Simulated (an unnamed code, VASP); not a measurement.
# Ca3Mg5O8 at 2 levels of theory: results, times and hardware

The system is a periodic cell of composition Ca3Mg5O8. A run at the r²SCAN level (64 atoms, 1×1×1 shifted k mesh) finished in 4.6 s in the unnamed code, on one NVIDIA GB300 GPU and 8 threads of an Arm Neoverse V2.

Cell: 64 atoms, space group Pmmm, edges of 8.924 Å, angles of 90°, 11.11 Å³ per atom. Single point with forces, populations and analysis of states, computed with the unnamed code. Settings: plane waves to 500 eV with PAW; a 1×1×1 shifted k mesh; no spin polarisation; symmetry off. r²SCAN took 4.6 s on one NVIDIA GB300 GPU and 8 threads of an Arm Neoverse V2. Result: gap 5.70 eV, largest force 0.114 eV/Å.

The cell is the same as above. Single point with forces and stress, run with VASP 6.6.1. Settings: plane waves to 600 eV with PAW (Ca_sv, Mg, O); a 1×1×1 shifted k mesh; no spin polarisation; symmetry off; PBEsol with 1 MPI rank on an Intel Xeon Platinum 8375C (Ice Lake). Result: gap 4.80 eV, pressure 0.0 GPa, largest force 0.059 eV/Å.

The r²SCAN run was launched with `dft run in.yaml --threads 8 --pin off --max-ram 118750MiB --runs-dir r --events-out ev --progress --plain --backend cuda --devices 0,`.

Times are wall-clock times, each measured once on a shared host, where other jobs can slow it. Other jobs may have used the GPU too. The unnamed code was a development build of December 2026, and later builds may differ in speed. Gaps are read on the k mesh, which can miss the band edges. The 1×1×1 mesh is coarse, and a denser one would cost more. The results hold for the settings shown, and need not be converged.
